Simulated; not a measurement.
# How long does r²SCAN take for GeBr2?

The system is a crystal of composition GeBr2. A relaxation of cell and atoms at the r²SCAN level (6 atoms, 4×4×4 k mesh) took 43 s, on 1 thread of an Arm Neoverse V1. Every run below took under a minute.

Starting cell: 6 atoms, space group Pn-3m, edges of 5.795 Å, angles of 90°, 32.44 Å³ per atom. Relaxations of cell and atoms, run with an electronic-structure code. Settings: a 4×4×4 k mesh; no spin polarisation.
- PBE (plane waves to 420 eV with PAW): 34 s on 1 thread of an Intel Xeon Platinum 8259CL (Cascade Lake); relaxed volume 37.89 Å³/atom, no gap
- r²SCAN (plane waves to 500 eV with PAW): 43 s on 1 thread of an Arm Neoverse V1; relaxed volume 36.67 Å³/atom, no gap

No cost ratio is given, since the runs differ in hardware and settings.

The r²SCAN run was launched with `dft run input.yaml --threads 1 --pin off --max-ram 2560MiB --backend cpu --events-out ev --progress --plain --runs-dir out`.

Each time is the wall time of a single run on a host shared with other jobs, which makes it rough. The program was a development build of December 2026, and later builds may differ in speed. Results belong to these settings; their convergence is not shown here.
